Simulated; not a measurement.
# Timings for InGeAsH6: r²SCAN and PBE0

InGeAsH6 (SMILES [GeH3][InH][AsH2]) has 9 atoms, and is taken here as neutral and with spin multiplicity 3, which need not be its ground state. A run at the PBE0/def2-TZVPD level (218 basis functions) needed 25 s, on 2 threads of an Intel Xeon 6975P-C (Granite Rapids). Every run below took under a minute.

Neighbour distances include: In–As 2.64 Å, In–Ge 2.64 Å, In–H 1.75 Å, As–H 1.53 Å. Single point, run with an electronic-structure code. Settings: def2-TZVPD (218 functions); unrestricted; core potential. PBE0 took 25 s on 2 threads of an Intel Xeon 6975P-C (Granite Rapids). Result: energy −4505.96863 hartree.

Another geometry was used too. Neighbour distances include: In–As 2.63 Å, In–Ge 2.65 Å, In–H 1.80 Å, As–H 1.51 to 1.52 Å. Single point, computed with an electronic-structure code. Settings: def2-SVP (120 functions); unrestricted; no search from other starts; core potential. r²SCAN-D4 took 3.0 s on 2 threads of an Intel Xeon 6975P-C (Granite Rapids). Result: energy −4506.00853 hartree.

The PBE0/def2-TZVPD run was launched with `dft run input.yaml --threads 2 --pin off --max-ram 4350MiB --events-out events.jsonl --progress --plain --runs-dir runs`.

Times are wall-clock times, each measured once on a host shared with other jobs, which makes it rough. The program was a development build of December 2026, and later builds may differ in speed. Unless noted, its times include a search for a lower state from other starts. Results belong to these settings; their convergence is not shown here.
